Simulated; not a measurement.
# How long does CCSD(T) take for C5H9ClS?

C5H9ClS (SMILES CCC(Cl)C(C)=S) has 16 atoms, and is taken here as neutral and with spin multiplicity 1. A run at the CCSD(T)/def2-SVP level (151 basis functions) needed 39 s, on 4 threads of an Arm Neoverse V1. Every run below took under a minute.

Neighbour distances: C–Cl 1.83 Å, C–S 1.63 Å, C–C 1.50 to 1.53 Å, C–H 1.10 Å. Single points, computed with an electronic-structure code. Each one ran with 4 threads of an Arm Neoverse V1.
- MP2 (def2-TZVPP, 365 functions; 15 frozen orbitals): 21 s; energy −1052.90820 hartree, correlation energy −1.21982 hartree
- CCSD(T) (def2-SVP, 151 functions; 15 frozen orbitals): 39 s; energy −1052.26565 hartree, correlation energy −1.08459 hartree

No ratio is drawn from the two times, since the runs differ in settings.

Another geometry was used too. Neighbour distances: C–Cl 1.80 Å, C–S 1.62 Å, C–C 1.48 to 1.53 Å, C–H 1.09 Å. Single point, computed with an electronic-structure code. Settings: def2-SVP (151 functions); no search from other starts. r²SCAN-D4 took 2.8 s on 4 threads of an Arm Neoverse V1. Result: energy −1053.74537 hartree.

The CCSD(T)/def2-SVP run was launched with `dft run input.yaml --threads 4 --pin off --max-ram 7830MiB --events-out events.jsonl --progress --plain --runs-dir runs`.

Times are wall-clock times, each measured once on a host shared with other jobs, which makes it rough. The program was a development build of December 2026, and later builds may differ in speed. Unless noted, its times include a search for a lower state from other starts. Results belong to these settings; their convergence is not shown here.
